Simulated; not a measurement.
# How long does r²SCAN take for NH4Cl?

The system is a crystal of composition NH4Cl. A relaxation of cell and atoms at the r²SCAN level (6 atoms, 6×6×6 k mesh) needed 9.7 s, on 2 threads of an Arm Neoverse V1. Every run below took under a minute.

Starting cell: 6 atoms, space group P-43m, edges of 3.809 Å, angles of 90°, 9.21 Å³ per atom. Relaxations of cell and atoms, run with an electronic-structure code. Settings: a 6×6×6 k mesh; no spin polarisation.
- PBE (plane waves to 420 eV with PAW): 16 s on 1 thread of an Arm Neoverse V1; relaxed volume 9.76 Å³/atom, gap 4.91 eV
- r²SCAN (plane waves to 500 eV with PAW; also fields on a grid): 9.7 s on 2 threads of an Arm Neoverse V1; relaxed volume 9.37 Å³/atom, gap 5.72 eV

No cost ratio is given, since the runs differ in hardware and settings.

The r²SCAN run was launched with `dft run input.yaml --threads 2 --pin off --max-ram 5120MiB --backend cpu --events-out ev --progress --plain --runs-dir out`.

Each time is the wall time of a single run on a host shared with other jobs, which makes it rough. The times of the program are those of a development build of December 2026. Gaps are read on the k mesh, which can miss the band edges. Results belong to these settings; their convergence is not shown here.
